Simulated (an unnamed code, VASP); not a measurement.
Sn4TeSe3: results and run times by method

The system is a crystal of composition Sn4TeSe3. A relaxation of cell and atoms at the r²SCAN+rVV10 level (8 atoms, 6×6×6 k mesh) finished in 77 s in the unnamed code, on 4 threads of an Arm Neoverse V1.

Starting cell: 8 atoms, space group I4/mmm, edges of 7.395 Å, angles of 131.7°, 131.7° and 70.7°, 27.59 Å³ per atom. Relaxation of cell and atoms, computed with the unnamed code. Settings: plane waves to 500 eV with PAW; a 6×6×6 k mesh; no spin polarisation. r²SCAN+rVV10 took 77 s on 4 threads of an Arm Neoverse V1. Result: relaxed volume 28.10 Å³/atom, gap 0.17 eV.

The cell is the same as at the start above. Single point with forces, stress and fields on a grid, computed with VASP 6.6.1. Settings: plane waves to 500 eV with PAW (Se, Sn_d, Te); a 6×6×6 k mesh; no spin polarisation; PBEsol. Result: gap 0.22 eV, pressure 0.0 GPa.

The r²SCAN+rVV10 run was launched with:
    dft run input.yaml --threads 4 --pin off --max-ram 4608MiB --backend cpu --events-out ev --progress --plain --runs-dir out

Times are wall-clock times, each measured once on a shared host, where other jobs can slow it. The times of the unnamed code are those of a development build of December 2026. Gaps are read on the k mesh, which can miss the band edges. The results hold for the settings shown, and need not be converged.
